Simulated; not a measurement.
C2H7NSeSi2 at 3 levels of theory: results, times and hardware

C2H7NSeSi2 (SMILES C#C[SiH]([SeH])N[SiH3]) has 13 atoms, and is taken here as neutral and with spin multiplicity 1. A run at the CCSD(T)/def2-SVP level (145 basis functions) took 27 s, on 4 threads of an Arm Neoverse V1. Every run below took under a minute.

Neighbour distances include: Si–Se 2.28 Å, Si–N 1.73 to 1.75 Å, Si–C 1.84 Å, C–C 1.22 Å. Single points, computed with an electronic-structure code. Each one ran with 4 threads of an Arm Neoverse V1.

Method   Basis                       Energy (hartree)  Correlation energy (hartree)  Wall time  Notes
MP2      def2-TZVPP (323 functions)  −3113.11167       −1.02903                      10 s       22 frozen orbitals
CCSD(T)  def2-SVP (145 functions)    −3112.35012       −0.93185                      27 s       22 frozen orbitals

No ratio is drawn from the two times, since the runs differ in settings.

Another geometry was used too. Neighbour distances include: Si–Se 2.32 Å, Si–N 1.73 to 1.74 Å, Si–C 1.85 Å, C–C 1.20 Å. Single point, computed with an electronic-structure code. Settings: def2-SVP (145 functions); no search from other starts. r²SCAN-D4 took 2.3 s on 4 threads of an Arm Neoverse V1. Result: energy −3115.00711 hartree.

The CCSD(T)/def2-SVP run was launched with:
    dft run input.yaml --threads 4 --pin off --max-ram 7830MiB --events-out events.jsonl --progress --plain --runs-dir runs

Times are wall-clock times, each measured once on a host shared with other jobs, which makes it rough. The program was a development build of December 2026, and later builds may differ in speed. Unless noted, its times include a search for a lower state from other starts. Results belong to these settings; their convergence is not shown here.
